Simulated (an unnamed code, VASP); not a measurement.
# TaCu19: results and run times by method

The system is a slab of composition TaCu19. A relaxation of the atoms at the r²SCAN+rVV10 level (20 atoms, 9×9×1 k mesh) took 4.2 min in the unnamed code, on 8 threads of an Intel Xeon Platinum 8259CL (Cascade Lake).

Starting cell: 20 atoms, edges of 5.040, 5.040 and 20.230 Å, angles of 90°, 90° and 120°. Relaxation of the atoms, run with the unnamed code. Further output: fields on a grid. Settings: plane waves to 500 eV with PAW (an earlier set); a 9×9×1 k mesh; no spin polarisation. r²SCAN+rVV10 took 4.2 min on 8 threads of an Intel Xeon Platinum 8259CL (Cascade Lake). Result: gap 0.02 eV.

Another structure of this composition: 20 atoms, edges of 5.132, 5.132 and 20.381 Å, angles of 90°, 90° and 120°. Single point with forces and stress, computed with VASP 6.6.1. Settings: plane waves to 520 eV with PAW (Cu, Ta_pv); a 12×12×1 k mesh; no spin polarisation; PBE. Result: no gap, largest force 0.012 eV/Å.

The r²SCAN+rVV10 run was launched with `dft run input.yaml --threads 8 --pin off --max-ram 22528MiB --backend cpu --events-out ev --progress --plain --runs-dir out`.

Each time is the wall time of a single run on a shared host, where other jobs can slow it. The unnamed code was a development build of December 2026, and later builds may differ in speed. Gaps lie between the cell's highest filled and lowest empty level on the k mesh. The results hold for the settings shown, and need not be converged.
